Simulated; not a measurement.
What LDA and r²SCAN cost for LaAlSi

The system is a crystal of composition LaAlSi. A relaxation of cell and atoms at the r²SCAN level (6 atoms, 12×12×12 k mesh) took 2.3 min, on 4 threads of an Arm Neoverse V2.

Starting cell: 6 atoms, space group I4_1md, edges of 7.959 Å, angles of 148.5°, 148.5° and 45.2°, 22.90 Å³ per atom. Relaxations of cell and atoms, computed with an electronic-structure code. Settings: a 12×12×12 k mesh; no spin polarisation. Hardware for each run: 4 threads of an Arm Neoverse V2.

Method  Basis        Relaxed volume (Å³/atom)  Gap (eV)  Wall time
LDA     PAW, 420 eV  21.77                     none      64 s
PBEsol  PAW, 420 eV  22.23                     none      68 s
r²SCAN  PAW, 500 eV  22.99                     none      2.3 min

No ratio to LDA is drawn for r²SCAN, since the runs differ in settings.

The r²SCAN run was launched with:
    dft run input.yaml --threads 4 --pin off --max-ram 10240MiB --backend cpu --events-out ev --progress --plain --runs-dir out

Times are wall-clock times, each measured once on a host shared with other jobs, which makes it rough. The program was a development build of December 2026, and later builds may differ in speed. The results hold for the settings shown, and need not be converged.
